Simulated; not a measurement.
# MoPb2O5: results and run times by method

The system is a crystal of composition MoPb2O5. A run at the HSE06 level (16 atoms, 4×4×2 k mesh) finished in 3.6 min, on one NVIDIA H100 GPU and 2 threads of an AMD EPYC 7R13 (Zen 3).

Cell: 16 atoms, space group C2/m, edges of 7.700, 7.700 and 7.357 Å, angles of 111.7°, 111.7° and 44.4°, 17.48 Å³ per atom. Single points with forces, stress and bands on a path, run with an electronic-structure code. Settings: no spin polarisation. Hardware for each run: one NVIDIA H100 GPU and 2 threads of an AMD EPYC 7R13 (Zen 3).

| Method | Basis | k mesh | Gap (eV) | Pressure (GPa) | Largest force (eV/Å) | Wall time | Notes |
| --- | --- | --- | --- | --- | --- | --- | --- |
| PBE | PAW, 420 eV | 6×6×4 | 2.81 | 3.5 | 0.403 | 21 s |  |
| r²SCAN | PAW, 500 eV | 6×6×4 | 3.11 | 0.0 | 0.004 | 72 s | also fields on a grid |
| HSE06 | PAW, 420 eV | 4×4×2 | 3.78 | −1.1 | 0.719 | 3.6 min |  |
| PBE0 | PAW, 420 eV | 4×4×2 | 4.50 | −1.2 | 0.720 | 4.1 min |  |

No ratio to PBE is drawn for r²SCAN, HSE06 or PBE0, since the runs differ in settings.

Starting cell: 16 atoms, space group C2/m, edges of 7.677, 7.677 and 7.326 Å, angles of 112.3°, 112.3° and 44.3°, 17.19 Å³ per atom. Relaxation of cell and atoms, run with an electronic-structure code. Settings: plane waves to 500 eV with PAW (an earlier set); a 2×2×2 k mesh; no spin polarisation. r²SCAN took 29 s on 6 threads of an AMD EPYC 9R14 (Zen 4). Result: relaxed volume 17.52 Å³/atom, gap 3.14 eV.

The r²SCAN (relaxation) run was launched with `dft run input.yaml --threads 6 --pin off --max-ram 14336MiB --backend cpu --events-out ev --progress --plain --runs-dir out`.

Each time is the wall time of a single run on a shared host, where other jobs can slow it. Other jobs may have used the GPU too. The times of the program are those of a development build of December 2026. Gaps are read on the k mesh, which can miss the band edges. The results hold for the settings shown, and need not be converged.
